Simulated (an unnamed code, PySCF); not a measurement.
# CHOP: results and run times by method

CHOP (SMILES OC#P) has 4 atoms, and is taken here as neutral and with spin multiplicity 1. A run at the CCSD(T)/ma-def2-TZVP level (117 basis functions) finished in 38 s in PySCF, on 1 thread of an Arm Neoverse V2.

Neighbour distances: C–P 1.56 Å, C–O 1.29 Å, O–H 0.97 Å. Single points, run with PySCF 2.14.0 (with in-house routines). Settings: ma-def2-TZVP (117 functions). Each run used 1 thread of an Arm Neoverse V2.

| Method | Energy (hartree) | Correlation energy (hartree) | HOMO–LUMO gap (eV) | Dipole (D) | Wall time | Notes |
| --- | --- | --- | --- | --- | --- | --- |
| HF | −454.03990 | – | 10.37 | 2.21 | 0.41 s | density fitting |
| M06-2X | −455.21649 | – | 7.67 | 2.16 | 3.2 s | density fitting |
| MP2 | −454.56930 | −0.52931 | – | – | 2.1 s | 7 frozen orbitals |
| CCSD(T) | −454.60687 | −0.56688 | – | – | 38 s | 7 frozen orbitals |

No ratio to HF is drawn for M06-2X, MP2 or CCSD(T), since the runs differ in settings. MP2 gives 93 % of the correlation energy of CCSD(T).

Another geometry was used too. Neighbour distances: C–P 1.55 Å, C–O 1.30 Å, O–H 0.97 Å. Single point, run with the unnamed code. Settings: def2-SVP (51 functions); no search from other starts. r²SCAN-D4 result: energy −454.94256 hartree, HOMO–LUMO gap 4.65 eV.

The r²SCAN-D4/def2-SVP run was launched with `dft run input.yaml --threads 1 --pin off --max-ram 2610MiB --events-out events.jsonl --progress --plain --runs-dir runs`.

Times are wall-clock times, each measured once on a shared host, where other jobs can slow it. The results hold for the settings shown, and need not be converged.
